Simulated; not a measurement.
# C2H8InS at 4 levels of theory: results, times and hardware

C2H8InS (SMILES [CH3][In]([CH3])[SH2+]) has 12 atoms, and is taken here with a charge of +1 and with spin multiplicity 1. A run at the CCSD(T)/def2-SVP level (112 basis functions) needed 12 s, on 2 threads of an Intel Xeon Platinum 8259CL (Cascade Lake). Every run below took under a minute.

Neighbour distances: In–S 2.82 Å, In–C 2.12 Å, S–H 1.35 Å, C–H 1.10 Å. Single points, computed with an electronic-structure code. Settings: core potential. Each one ran with 2 threads of an Intel Xeon Platinum 8259CL (Cascade Lake).

| Method | Basis | Energy (hartree) | Correlation energy (hartree) | HOMO–LUMO gap (eV) | Wall time | Notes |
| --- | --- | --- | --- | --- | --- | --- |
| PBE0 | def2-TZVPD (248 functions) | −668.92396 | – | 6.75 | 12 s | also forces |
| MP2 | def2-TZVPP (266 functions) | −667.79348 | −0.82685 | – | 9.9 s | 11 frozen orbitals |
| CCSD(T) | def2-SVP (112 functions) | −667.32382 | −0.59262 | – | 12 s | 11 frozen orbitals |

No ratio to PBE0/def2-TZVPD is drawn for MP2/def2-TZVPP or CCSD(T)/def2-SVP, since the runs differ in settings.

Another geometry was used too. Neighbour distances: In–S 2.86 Å, In–C 2.27 Å, S–H 1.33 Å, C–H 1.09 Å. Single point, run with an electronic-structure code. Settings: def2-SVP (112 functions); no search from other starts; core potential. r²SCAN-D4 took 2.0 s on 2 threads of an Intel Xeon Platinum 8259CL (Cascade Lake). Result: energy −668.91051 hartree, HOMO–LUMO gap 4.93 eV.

The CCSD(T)/def2-SVP run was launched with `dft run input.yaml --threads 2 --pin off --max-ram 4350MiB --events-out events.jsonl --progress --plain --runs-dir runs`.

Times are wall-clock times, each measured once on a host shared with other jobs, which makes it rough. The program was a development build of December 2026, and later builds may differ in speed. Unless noted, its times include a search for a lower state from other starts. The results hold for the settings shown, and need not be converged.
